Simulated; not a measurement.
# WH5Cl: results and run times by method

WH5Cl has 7 atoms, and is taken here as neutral and with spin multiplicity 1. A geometry optimisation at the PBE0-D4/def2-mTZVP level (73 basis functions) needed 41 s, on 1 thread of an Arm Neoverse V2. Every run below took under a minute.

Neighbour distances at the start: W–Cl 2.22 Å, W–H 1.68 to 1.73 Å, H–H 0.71 Å. No bond of normal length joins WH3Cl and H2, which come within 2.54 Å. Geometry optimisation, computed with an electronic-structure code. Settings: def2-mTZVP (73 functions); core potential. PBE0-D4 took 41 s on 1 thread of an Arm Neoverse V2. Result: energy −530.07277 hartree, dipole 0.94 D.

Neighbour distances at the start: W–Cl 2.23 Å, W–H 1.69 to 1.72 Å, H–H 0.72 Å. No bond of normal length joins WH3Cl and H2, which come within 2.89 Å. Geometry optimisation, run with an electronic-structure code. Settings: def2-SVP (75 functions); core potential. revPBE-D4 took 15 s on 2 threads of an Arm Neoverse V2. Result: energy −530.11926 hartree, dipole 0.71 D.

The PBE0-D4/def2-mTZVP run was launched with `dft run input.yaml --threads 1 --pin off --max-ram 2048MiB --backend cpu --events-out ev --progress --plain --runs-dir out`.

Times are wall-clock times, each measured once on a host shared with other jobs, which makes it rough. The program was a development build of December 2026, and later builds may differ in speed. Unless noted, its times include a search for a lower state from other starts. The results hold for the settings shown, and need not be converged.
